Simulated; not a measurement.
# CHOSi: results and run times by method

CHOSi (SMILES OC#[Si]) has 4 atoms, and is taken here as neutral and with spin multiplicity 2. A run at the CCSD(T)/def2-TZVPP level (118 basis functions) finished in 16 s, on 2 threads of an Arm Neoverse V2.

Neighbour distances: Si–C 1.69 Å, C–O 1.29 Å, O–H 0.97 Å. Single points, computed with an electronic-structure code. Settings: def2-TZVPP (118 functions); unrestricted. Each one ran with 2 threads of an Arm Neoverse V2.
- PBE-D4: 3.1 s; energy −403.08330 hartree
- r²SCAN-D4: 4.2 s; energy −403.26340 hartree
- B3LYP-D4: 2.0 s; energy −403.37376 hartree
- PBE0-D4: 2.3 s; energy −403.10098 hartree
- ωB97M-V: 13 s; energy −403.29717 hartree
- CCSD(T) (7 frozen orbitals): 16 s; energy −402.68519 hartree, correlation energy −0.50984 hartree

No ratio to PBE-D4 is drawn for the higher levels, because of different settings or searches for a lower state. ⟨S²⟩ of the unrestricted determinant reaches 1.03, against 0.75 for a pure spin state. The T1 diagnostic reaches 0.056, so coupled cluster is less dependable here than usual.

The CCSD(T) run was launched with `dft run in.yaml --threads 2 --pin off --events-out ev --progress --plain --max-ram 4352MiB`.

Times are wall-clock times, each measured once on a host shared with other jobs, which makes it rough. The times of the program are those of a development build of December 2026. Unless noted, its times include a search for a lower state from other starts. The results hold for the settings shown, and need not be converged.
